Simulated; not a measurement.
# Timings for C4H8OS: r²SCAN, CCSD(T) and more

C4H8OS (SMILES O=CCCCS) has 14 atoms, and is taken here as neutral and with spin multiplicity 1. A run at the CCSD(T)/def2-SVP level (128 basis functions) took 17 s, on 2 threads of an Intel Xeon Platinum 8488C (Sapphire Rapids). Every run below took under a minute.

Neighbour distances include: C–S 1.84 Å, C–O 1.21 Å, C–C 1.51 to 1.53 Å, S–H 1.35 Å. Single points, computed with an electronic-structure code. Each run used 2 threads of an Intel Xeon Platinum 8488C (Sapphire Rapids).

| Method | Basis | Energy (hartree) | Correlation energy (hartree) | Wall time | Notes |
| --- | --- | --- | --- | --- | --- |
| MP2 | def2-TZVPP (309 functions) | −629.70003 | −1.08372 | 9.3 s | 10 frozen orbitals |
| CCSD(T) | def2-SVP (128 functions) | −629.17853 | −0.96361 | 17 s | 10 frozen orbitals |

No cost ratio is given, since the runs differ in settings.

Another geometry was used too. Neighbour distances include: C–S 1.84 Å, C–O 1.20 Å, C–C 1.50 to 1.53 Å, S–H 1.33 Å. Single point, computed with an electronic-structure code. Settings: def2-SVP (128 functions); no search from other starts. r²SCAN-D4 took 1.7 s on 2 threads of an Intel Xeon Platinum 8488C (Sapphire Rapids). Result: energy −630.18468 hartree, HOMO–LUMO gap 4.11 eV.

The CCSD(T)/def2-SVP run was launched with `dft run input.yaml --threads 2 --pin off --max-ram 5220MiB --events-out events.jsonl --progress --plain --runs-dir runs`.

Each time is the wall time of a single run on a host shared with other jobs, which makes it rough. The program was a development build of December 2026, and later builds may differ in speed. Unless noted, its times include a search for a lower state from other starts. The results hold for the settings shown, and need not be converged.
